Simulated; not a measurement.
# C6H6FNSi at 2 levels of theory: results, times and hardware

C6H6FNSi (SMILES N#CC1=CC[SiH2]C1=CF) has 15 atoms, and is taken here as neutral and with spin multiplicity 3, which need not be its ground state. A run at the PBE0/def2-SVPD level (235 basis functions) took 16 s, on 4 threads of an Arm Neoverse V1.

Neighbour distances include: Si–C 1.88 to 1.91 Å, C–F 1.34 Å, C–N 1.17 Å, C–C 1.34 to 1.50 Å. Single point, run with an electronic-structure code. Settings: def2-SVPD (235 functions); unrestricted. PBE0 took 16 s on 4 threads of an Arm Neoverse V1. Result: energy −675.26936 hartree.

Another geometry was used too. Neighbour distances include: Si–C 1.89 to 1.92 Å, C–F 1.34 Å, C–N 1.15 Å, C–C 1.33 to 1.49 Å. Single point, run with an electronic-structure code. Settings: def2-SVP (160 functions); unrestricted; no search from other starts. r²SCAN-D4 took 6.6 s on 4 threads of an Arm Neoverse V1. Result: energy −675.56736 hartree.

The PBE0/def2-SVPD run was launched with `dft run input.yaml --threads 4 --pin off --max-ram 7830MiB --events-out events.jsonl --progress --plain --runs-dir runs`.

Each time is the wall time of a single run on a host shared with other jobs, which makes it rough. The program was a development build of December 2026, and later builds may differ in speed. Unless noted, its times include a search for a lower state from other starts. Results belong to these settings; their convergence is not shown here.
